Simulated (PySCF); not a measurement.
# C8H9N: results and run times by method

C8H9N (SMILES CC1C(C#N)=C1C1CC1) has 18 atoms, and is taken here as neutral and with spin multiplicity 1. An NMR calculation at the PBE0/pcSseg-1 level (198 basis functions) took 51 s in PySCF, on 1 thread of an Arm Neoverse N1. Every run below took under five minutes.

Neighbour distances: C–N 1.16 Å, C–C 1.31 to 1.52 Å, C–H 1.09 to 1.10 Å. NMR calculations, computed with PySCF 2.14.0 (with in-house routines). Settings: pcSseg-1 (198 functions); density fitting. Each run used 1 thread of an Arm Neoverse N1.

| Method | Mean C shielding (ppm) | Mean H shielding (ppm) | HOMO–LUMO gap (eV) | Wall time | Notes |
| --- | --- | --- | --- | --- | --- |
| PBE0 | 125.2 | 29.73 | 5.60 | 51 s | continuum solvent, dichloromethane |
| ωB97X-D | 126.9 | 30.04 | 9.16 | 63 s |  |

No ratio is drawn from the two times, since the runs differ in settings.

Each time is the wall time of a single run on a shared host, where other jobs can slow it. The results hold for the settings shown, and need not be converged.
